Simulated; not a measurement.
# The cost of calculations on CH3ClMgO

CH3ClMgO (SMILES [O]1[CH]2[Cl+][MgH2-]12) has 7 atoms, and is taken here as neutral and with spin multiplicity 1. A run at the r²SCAN-D4/def2-SVP level (79 basis functions) took 1.4 s, on 2 threads of an Arm Neoverse V2.

Neighbour distances include: Mg–Cl 2.60 Å, C–Cl 1.71 Å, Mg–O 2.15 Å, Mg–C 2.29 Å. Single points, run with an electronic-structure code. Hardware for each run: 2 threads of an Arm Neoverse V2.

| Method | Basis | Energy (hartree) | HOMO–LUMO gap (eV) | Wall time | Notes |
| --- | --- | --- | --- | --- | --- |
| r²SCAN-D4 | def2-SVP (79 functions) | −774.92656 | 2.36 | 1.4 s | no search from other starts |
| HF | STO-3G (31 functions) | −764.56330 | – | 0.10 s |  |

No cost ratio is given, since the runs differ in settings.

The r²SCAN-D4/def2-SVP run was launched with `dft run input.yaml --threads 2 --pin off --max-ram 5220MiB --events-out events.jsonl --progress --plain --runs-dir runs`.

Times are wall-clock times, each measured once on a host shared with other jobs, which makes it rough. The program was a development build of December 2026, and later builds may differ in speed. Unless noted, its times include a search for a lower state from other starts. Results belong to these settings; their convergence is not shown here.
